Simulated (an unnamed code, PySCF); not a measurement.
# C5H11F: results and run times by method

C5H11F (SMILES CC(C)CCF) has 17 atoms, and is taken here as neutral and with spin multiplicity 1.

Neighbour distances: C–F 1.38 Å, C–C 1.52 to 1.53 Å, C–H 1.09 to 1.10 Å. Single points, run with the unnamed code. Each run used 2 threads of an Arm Neoverse V2.

| Method | Basis | Energy (hartree) | Wall time | Notes |
| --- | --- | --- | --- | --- |
| r²SCAN-D4 | def2-SVP (139 functions) | −296.60586 | 2.7 s | no search from other starts |
| HF | STO-3G (41 functions) | −291.48976 | 0.22 s |  |

No ratio is drawn from the two times, since the runs differ in settings.

Another geometry was used too. Neighbour distances: C–F 1.38 Å, C–C 1.52 to 1.54 Å, C–H 1.09 to 1.10 Å. NMR calculation, run with PySCF 2.14.0 (with in-house routines). Settings: pcSseg-1 (157 functions); density fitting; PBE0. Result: mean C shielding 145.7 ppm, mean H shielding 29.93 ppm, HOMO–LUMO gap 10.30 eV.

The r²SCAN-D4/def2-SVP run was launched with `dft run input.yaml --threads 2 --pin off --max-ram 4350MiB --events-out events.jsonl --progress --plain --runs-dir runs`.

Times are wall-clock times, each measured once on a host shared with other jobs, which makes it rough. The times of the unnamed code are those of a development build of December 2026. Unless noted, its times include a search for a lower state from other starts. Results belong to these settings; their convergence is not shown here.
